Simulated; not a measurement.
# Timings for CH5NOSSi: PBE, CCSD(T) and more

CH5NOSSi (SMILES N=C(S)[SiH2]O) has 10 atoms, and is taken here as neutral and with spin multiplicity 1. A run at the CCSD(T)/def2-TZVPP level (247 basis functions) needed 2.4 min, on 4 threads of an Arm Neoverse V1.

Neighbour distances include: C–S 1.76 Å, Si–O 1.63 Å, Si–C 1.90 Å, C–N 1.27 Å. Single points, run with an electronic-structure code. Each one ran with 4 threads of an Arm Neoverse V1.

| Method | Basis | Energy (hartree) | Correlation energy (hartree) | HOMO–LUMO gap (eV) | Dipole (D) | Wall time | Notes |
| --- | --- | --- | --- | --- | --- | --- | --- |
| PBE-D4 | def2-TZVPP (247 functions) | −858.39457 | – | 4.50 | 1.90 | 2.6 s | also forces |
| r²SCAN-D4 | def2-TZVPP (247 functions) | −858.76174 | – | 4.90 | 1.88 | 5.5 s | also forces |
| B3LYP-D4 | def2-TZVPP (247 functions) | −858.95787 | – | 6.23 | 1.99 | 5.5 s | also forces |
| PBE0-D4 | def2-TZVPP (247 functions) | −858.45521 | – | 6.67 | – | 3.3 s |  |
| ωB97X-V | def2-TZVPP (247 functions) | −858.73869 | – | 11.26 | – | 8.5 s |  |
| B2PLYP | def2-TZVPP (247 functions) | −858.53007 | – | – | – | 6.0 s | 13 frozen orbitals |
| MP2 | def2-QZVPP (461 functions) | −857.68103 | −0.97023 | – | – | 23 s | 13 frozen orbitals |
| CCSD(T) | def2-TZVPP (247 functions) | −857.66470 | −0.98238 | – | – | 2.4 min | 13 frozen orbitals |

With matching settings and hardware, r²SCAN-D4/def2-TZVPP took about 2.2 times as long as PBE-D4/def2-TZVPP, and B3LYP-D4/def2-TZVPP about 2.2 times. No ratio to PBE-D4/def2-TZVPP is drawn for the other higher levels, since the runs differ in settings.

The CCSD(T)/def2-TZVPP run was launched with `dft run in.yaml --threads 4 --pin off --events-out ev --progress --plain --max-ram 10444MiB`.

Each time is the wall time of a single run on a shared host, where other jobs can slow it. The times of the program are those of a development build of December 2026. Unless noted, its times include a search for a lower state from other starts. The results hold for the settings shown, and need not be converged.
